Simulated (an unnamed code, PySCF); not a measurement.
# C4H6ClF3O: results and run times by method

C4H6ClF3O (SMILES FC(F)(F)COCCCl) has 15 atoms, and is taken here as neutral and with spin multiplicity 1. A run at the CCSD(T)/def2-SVP level (160 basis functions) took 88 s in the unnamed code, on 4 threads of an Arm Neoverse V1.

Neighbour distances include: C–Cl 1.77 Å, C–F 1.33 to 1.34 Å, C–O 1.39 to 1.42 Å, C–C 1.52 to 1.54 Å. TDDFT calculations with polarisability, computed with PySCF 2.14.0 (with in-house routines). Settings: density fitting. Each run used 1 thread of an Intel Xeon Platinum 8488C (Sapphire Rapids).

| Method | Basis | Lowest singlet excitation (eV) | HOMO–LUMO gap (eV) | Notes |
| --- | --- | --- | --- | --- |
| OPBE | pcSseg-0 (97 functions) | 6.57 | 6.43 | 1 singlet and 2 triplets; also fields on a grid |
| PBE0 | def2-SVPD (247 functions) | 7.38 | 8.74 | 6 singlets and 2 triplets |

Another geometry was used too. Neighbour distances include: C–Cl 1.80 Å, C–F 1.34 to 1.35 Å, C–O 1.39 to 1.42 Å, C–C 1.52 Å. Single points, computed with the unnamed code. Each one ran with 4 threads of an Arm Neoverse V1.

| Method | Basis | Energy (hartree) | Correlation energy (hartree) | Wall time | Notes |
| --- | --- | --- | --- | --- | --- |
| MP2 | def2-TZVPP (374 functions) | −989.71448 | −1.83141 | 14 s | 13 frozen orbitals |
| CCSD(T) | def2-SVP (160 functions) | −988.59322 | −1.50803 | 88 s | 13 frozen orbitals |

No cost ratio is given, since the runs differ in settings.

Neighbour distances include: C–Cl 1.77 Å, C–F 1.33 to 1.34 Å, C–O 1.39 to 1.42 Å, C–C 1.52 to 1.54 Å. Single point, computed with the unnamed code. Settings: def2-SVP (160 functions); no search from other starts. r²SCAN-D4 took 2.4 s on 4 threads of an Arm Neoverse V1. Result: energy −990.15887 hartree.

The CCSD(T)/def2-SVP run was launched with `dft run input.yaml --threads 4 --pin off --max-ram 7830MiB --events-out events.jsonl --progress --plain --runs-dir runs`.

Times are wall-clock times, each measured once on a shared host, where other jobs can slow it. The times of the unnamed code are those of a development build of December 2026. Unless noted, its times include a search for a lower state from other starts. The results hold for the settings shown, and need not be converged.
